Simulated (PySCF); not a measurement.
# The cost of calculations on CH4BrF3OSi2

CH4BrF3OSi2 (SMILES FC(F)(F)[SiH2]O[SiH2]Br) has 12 atoms, and is taken here as neutral and with spin multiplicity 1. A run at the PBE0/def2-SVP level (158 basis functions) took 7.5 s in PySCF, on 1 thread of an AMD EPYC 7B13 (Zen 3).

Neighbour distances include: Si–Br 2.19 Å, Si–O 1.61 to 1.63 Å, Si–C 1.94 Å, C–F 1.35 Å. NMR calculation with field gradients, run with PySCF 2.14.0 (with in-house routines). Settings: pcSseg-1 (194 functions); density fitting; continuum solvent, tetrahydrofuran. ωB97X-D took 37 s on 1 thread of an AMD EPYC 7B13 (Zen 3). Result: mean C shielding 49.9 ppm, mean H shielding 26.47 ppm, HOMO–LUMO gap 12.24 eV.

The geometry is the same as above. Single point, run with PySCF 2.14.0 (with in-house routines). Settings: def2-SVP (158 functions); density fitting; continuum solvent, tetrahydrofuran. PBE0 took 7.5 s on 1 thread of an AMD EPYC 7B13 (Zen 3). Result: energy −3566.76843 hartree, HOMO–LUMO gap 8.64 eV, dipole 1.78 D.

Times are wall-clock times, each measured once on a host shared with other jobs, which makes it rough. The results hold for the settings shown, and need not be converged.
